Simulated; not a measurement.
# What PBE0 and MP2 cost for C2FO

C2FO (SMILES [C][C]([O])F) has 4 atoms, and is taken here as neutral and with spin multiplicity 2. A run at the MP2/def2-TZVPP level (124 basis functions) finished in 5.7 s, on 1 thread of an Intel Xeon Platinum 8488C (Sapphire Rapids). Every run below took under ten seconds.

Neighbour distances: C–F 1.31 Å, C–O 1.22 Å, C–C 1.41 Å. Single points, run with an electronic-structure code. Settings: unrestricted. Each one ran with 1 thread of an Intel Xeon Platinum 8488C (Sapphire Rapids).
- PBE0 (def2-TZVPD, 154 functions; also forces): 9.0 s; energy −250.92528 hartree, dipole 1.27 D
- MP2 (def2-TZVPP, 124 functions; 4 frozen orbitals): 5.7 s; energy −250.68388 hartree, correlation energy −0.70659 hartree
- CCSD(T) (def2-SVP, 56 functions; 4 frozen orbitals): 3.6 s; energy −250.27260 hartree, correlation energy −0.60595 hartree

No ratio to PBE0/def2-TZVPD is drawn for MP2/def2-TZVPP or CCSD(T)/def2-SVP, since the runs differ in settings. ⟨S²⟩ of the unrestricted determinant reaches 1.07, against 0.75 for a pure spin state. The T1 diagnostic reaches 0.054, so coupled cluster is less dependable here than usual.

The MP2/def2-TZVPP run was launched with `dft run input.yaml --threads 1 --pin off --max-ram 2610MiB --events-out events.jsonl --progress --plain --runs-dir runs`.

Each time is the wall time of a single run on a host shared with other jobs, which makes it rough. The times of the program are those of a development build of December 2026. Unless noted, its times include a search for a lower state from other starts. Results belong to these settings; their convergence is not shown here.
